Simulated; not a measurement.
# Timings for K16Ta16O49: PBE, HSE06 and more

The system is a supercell of composition K16Ta16O49 with a charge of −2 per cell. A run at the HSE06 level (81 atoms, 1×1×1 k mesh) took 2.4 min, on 8 threads of an Arm Neoverse V1. Every run below took under five minutes.

Cell: 81 atoms, edges of 11.379 Å, angles of 60°, 12.86 Å³ per atom. Single points with forces, run with an electronic-structure code. Settings: no spin polarisation. Each one ran with 8 threads of an Arm Neoverse V1.
- PBE (plane waves to 420 eV with PAW (an earlier set); 1×1×1 shifted mesh): 15 s; gap 1.96 eV, largest force 0.332 eV/Å
- r²SCAN (plane waves to 500 eV with PAW (an earlier set); 1×1×1 mesh): 15 s; gap 2.16 eV, largest force 0.289 eV/Å
- HSE06 (plane waves to 420 eV with PAW (an earlier set); 1×1×1 mesh): 2.4 min; gap 3.17 eV, largest force 0.514 eV/Å

No ratio to PBE is drawn for r²SCAN or HSE06, since the runs differ in settings.

The HSE06 run was launched with `dft run input.yaml --threads 8 --pin off --max-ram 19783MiB --backend cpu --events-out ev --progress --plain --runs-dir out`.

Times are wall-clock times, each measured once on a shared host, where other jobs can slow it. The program was a development build of December 2026, and later builds may differ in speed. Gaps lie between the cell's highest filled and lowest empty level on the k mesh. The results hold for the settings shown, and need not be converged.
